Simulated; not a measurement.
How long does CCSD(T) take for ZnInSiH4?

ZnInSiH4 (SMILES [ZnH][SiH2][InH+]) has 7 atoms, and is taken here with a charge of +1 and with spin multiplicity 1. A run at the CCSD(T)/def2-TZVP level (159 basis functions) finished in 29 s, on 2 threads of an Intel Xeon 6975P-C (Granite Rapids).

Neighbour distances include: In–Si 2.97 Å, Zn–Si 2.48 Å, In–H 1.93 Å, Zn–H 1.51 Å. Single points, run with an electronic-structure code. Hardware for each run: 2 threads of an Intel Xeon 6975P-C (Granite Rapids).

Method     Basis                    Energy (hartree)  HOMO–LUMO gap (eV)  Wall time  Notes
r²SCAN-D4  def2-SVP (95 functions)  −2260.80472       3.45                0.97 s     no search from other starts; core potential
HF         STO-3G (58 functions)    −7727.77842       –                   1.8 s

No cost ratio is given, since the runs differ in settings.

Another geometry was used too. Neighbour distances include: In–Si 2.56 Å, Zn–Si 2.42 Å, In–H 1.71 Å, Zn–H 1.54 Å. Single point, computed with an electronic-structure code. Settings: def2-TZVP (159 functions); core potential. CCSD(T) (14 frozen orbitals) took 29 s on 2 threads of an Intel Xeon 6975P-C (Granite Rapids). Result: energy −2259.05810 hartree, correlation energy −1.01972 hartree.

The CCSD(T)/def2-TZVP run was launched with:
    dft run input.yaml --threads 2 --pin off --max-ram 4350MiB --events-out events.jsonl --progress --plain --runs-dir runs

Each time is the wall time of a single run on a shared host, where other jobs can slow it. The times of the program are those of a development build of December 2026. Unless noted, its times include a search for a lower state from other starts. The results hold for the settings shown, and need not be converged.
